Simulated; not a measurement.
# BeSe2 at 2 levels of theory: results, times and hardware

The system is a crystal of composition BeSe2. A run at the r²SCAN level (6 atoms, 8×8×8 k mesh) finished in 48 s, on 1 thread of an AMD EPYC 7R43 (Zen 3). Every run below took under five minutes.

Cell: 6 atoms, space group Ibam, edges of 5.907 Å, angles of 138.8°, 79° and 116°, 19.75 Å³ per atom. Single points with forces and stress, computed with an electronic-structure code. Settings: an 8×8×8 k mesh; no spin polarisation. Hardware for each run: 1 thread of an AMD EPYC 7R43 (Zen 3).

| Method | Basis | Gap (eV) | Pressure (GPa) | Largest force (eV/Å) | Wall time | Notes |
| --- | --- | --- | --- | --- | --- | --- |
| PBE | PAW, 420 eV | 0.69 | 0.0 | 0.010 | 3.7 min | also bands on a path, DOS, Bader charges and populations |
| r²SCAN | PAW, 500 eV | 0.94 | −0.7 | 0.238 | 48 s |  |

No cost ratio is given, since the runs differ in settings.

The r²SCAN run was launched with `dft run input.yaml --threads 1 --pin off --max-ram 2560MiB --backend cpu --events-out ev --progress --plain --runs-dir out`.

Times are wall-clock times, each measured once on a shared host, where other jobs can slow it. The times of the program are those of a development build of December 2026. Gaps are read on the k mesh, which can miss the band edges. Results belong to these settings; their convergence is not shown here.
